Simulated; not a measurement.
# Timings for BN2H7SO: r²SCANh and PBE0

BN2H7SO has 12 atoms, and is taken here as neutral and with spin multiplicity 1. A geometry optimisation at the PBE0-D4/def2-SVP level (109 basis functions) took 24 s, on 4 threads of an Arm Neoverse V2. Every run below took under a minute.

Neighbour distances at the start include: B–O 1.40 Å, B–N 1.42 Å, S–H 1.36 to 1.38 Å, O–H 0.96 Å. No bond of normal length joins BN2H5O and H2S, which come within 2.21 Å. Geometry optimisation, run with an electronic-structure code. Settings: def2-SVP (109 functions). PBE0-D4 took 24 s on 4 threads of an Arm Neoverse V2. Result: energy −611.45685 hartree, dipole 0.77 D.

Neighbour distances at the start include: B–O 1.38 Å, B–N 1.41 to 1.50 Å, S–H 1.35 to 1.38 Å, O–H 0.96 Å. No bond of normal length joins BN2H5O and H2S, which come within 2.26 Å. Geometry optimisation, run with an electronic-structure code. Settings: def2-SVP (109 functions). r²SCANh-D4 took 56 s on 4 threads of an Arm Neoverse V1. Result: energy −611.68102 hartree, dipole 2.59 D.

The PBE0-D4 run was launched with `dft run input.yaml --threads 4 --pin off --max-ram 5120MiB --backend cpu --events-out ev --progress --plain --runs-dir out`.

Each time is the wall time of a single run on a host shared with other jobs, which makes it rough. The times of the program are those of a development build of December 2026. Unless noted, its times include a search for a lower state from other starts. The results hold for the settings shown, and need not be converged.
